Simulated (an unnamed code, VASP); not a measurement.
# Ti5Si: results and run times by method

The system is a crystal of composition Ti5Si. A relaxation of cell and atoms at the r²SCAN level (6 atoms, 12×12×8 k mesh) took 13 min in the unnamed code, on 1 thread of an Intel Xeon at 2.5 GHz (Skylake/Cascade Lake).

Starting cell: 6 atoms, space group P-6m2, edges of 4.537, 4.537 and 5.569 Å, angles of 90°, 90° and 120°, 16.55 Å³ per atom. Relaxation of cell and atoms, computed with the unnamed code. Further output: fields on a grid. Settings: plane waves to 500 eV with PAW; a 12×12×8 k mesh; no spin polarisation. r²SCAN took 13 min on 1 thread of an Intel Xeon at 2.5 GHz (Skylake/Cascade Lake). Result: relaxed volume 16.11 Å³/atom, no gap.

Starting cell: 6 atoms, space group P-6m2, edges of 4.554, 4.554 and 5.590 Å, angles of 90°, 90° and 120°, 16.73 Å³ per atom. Relaxation of cell and atoms, computed with VASP 6.6.1. Settings: plane waves to 500 eV with PAW (Si, Ti_sv); a 12×12×8 k mesh; no spin polarisation; PBE. Result: relaxed volume 16.24 Å³/atom, no gap.

A busy host probably lengthened the run of PBE.

The r²SCAN run was launched with `dft run input.yaml --threads 1 --pin off --max-ram 2560MiB --backend cpu --events-out ev --progress --plain --runs-dir out`.

Times are wall-clock times, each measured once on a shared host, where other jobs can slow it. The times of the unnamed code are those of a development build of December 2026. The results hold for the settings shown, and need not be converged.
